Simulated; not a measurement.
# Timings for C4H12O4Sn: PBE, PBE0 and more

C4H12O4Sn has 21 atoms, and is taken here as neutral and with spin multiplicity 3, which need not be its ground state. A run at the PBE0-D4/def2-TZVP level (370 basis functions) took 3.5 min, on 4 threads of an Arm Neoverse V1.

Neighbour distances: Sn–O 2.00 Å, C–O 1.42 Å, C–H 1.11 to 1.12 Å. Single points, run with an electronic-structure code. Settings: def2-TZVP (370 functions); unrestricted; no search from other starts; core potential. Hardware for each run: 4 threads of an Arm Neoverse V1.

| Method | Energy (hartree) | Wall time | Notes |
| --- | --- | --- | --- |
| PBE-D4 | −674.39712 | 14 s | started from an earlier run |
| r²SCAN-D4 | −674.74578 | 33 s | started from an earlier run |
| PBE0-D4 | −674.38055 | 3.5 min |  |

No ratio to PBE-D4 is drawn for r²SCAN-D4 or PBE0-D4, because of different settings or a start from an earlier run.

The PBE0-D4 run was launched with `dft run in.yaml --threads 4 --pin off --events-out ev --progress --plain --max-ram 6963MiB`.

Times are wall-clock times, each measured once on a host shared with other jobs, which makes it rough. The times of the program are those of a development build of December 2026. Results belong to these settings; their convergence is not shown here.
